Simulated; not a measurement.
# AlB2H2ClF at 2 levels of theory: results, times and hardware

AlB2H2ClF has 7 atoms, and is taken here with a charge of +1 and with spin multiplicity 1. A run at the r²SCAN-D4/def2-SVP level (88 basis functions) took 5.4 s, on 1 thread of an AMD EPYC (Zen 3). Every run below took under ten seconds.

Neighbour distances include: Al–Cl 1.98 Å, Al–F 2.11 Å, Al–B 2.05 Å, B–F 1.39 Å. Single points, run with an electronic-structure code. Each one ran with 1 thread of an AMD EPYC (Zen 3).

| Method | Basis | Energy (hartree) | HOMO–LUMO gap (eV) | Wall time | Notes |
| --- | --- | --- | --- | --- | --- |
| r²SCAN-D4 | def2-SVP (88 functions) | −852.65738 | 3.33 | 5.4 s | no search from other starts |
| HF | STO-3G (35 functions) | −841.44748 | – | 0.43 s |  |

No cost ratio is given, since the runs differ in settings.

The r²SCAN-D4/def2-SVP run was launched with `dft run input.yaml --threads 1 --pin off --max-ram 2610MiB --events-out events.jsonl --progress --plain --runs-dir runs`.

Each time is the wall time of a single run on a host shared with other jobs, which makes it rough. The program was a development build of December 2026, and later builds may differ in speed. Unless noted, its times include a search for a lower state from other starts. Results belong to these settings; their convergence is not shown here.
